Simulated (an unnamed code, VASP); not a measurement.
# Mg2GeSe3: results and run times by method

The system is a crystal of composition Mg2GeSe3. A relaxation of cell and atoms at the r²SCAN+rVV10 level (6 atoms, 6×6×4 k mesh) finished in 38 min in VASP, with 1 MPI rank on an Intel Xeon.

Starting cell: 6 atoms, space group P-6m2, edges of 4.605, 4.605 and 6.966 Å, angles of 90°, 90° and 120°, 21.32 Å³ per atom. Relaxation of cell and atoms, computed with VASP 6.6.1. Settings: plane waves to 660 eV with PAW (Ge_d, Mg, Se); a 6×6×4 k mesh; no spin polarisation. r²SCAN+rVV10 took 38 min with 1 MPI rank on an Intel Xeon. Result: relaxed volume 21.55 Å³/atom, no gap.

The time of r²SCAN+rVV10 includes a first relaxation with PBE, which took 8.3 min.

Starting cell: 12 atoms, space group P1, edges of 9.214, 4.551 and 7.002 Å, angles of 90.5°, 89.5° and 119.5°, 21.30 Å³ per atom. Relaxation of cell and atoms, computed with the unnamed code. Settings: plane waves to 420 eV with PAW; a 4×4×4 k mesh; no spin polarisation; PBEsol. Result: relaxed volume 23.18 Å³/atom, no gap.

Each step of the r²SCAN+rVV10 run was launched with `mpirun -np 1 vasp_std > vasp.out`.

Times are wall-clock times, each measured once on a host shared with other jobs, which makes it rough. The unnamed code was a development build of December 2026. Results belong to these settings; their convergence is not shown here.
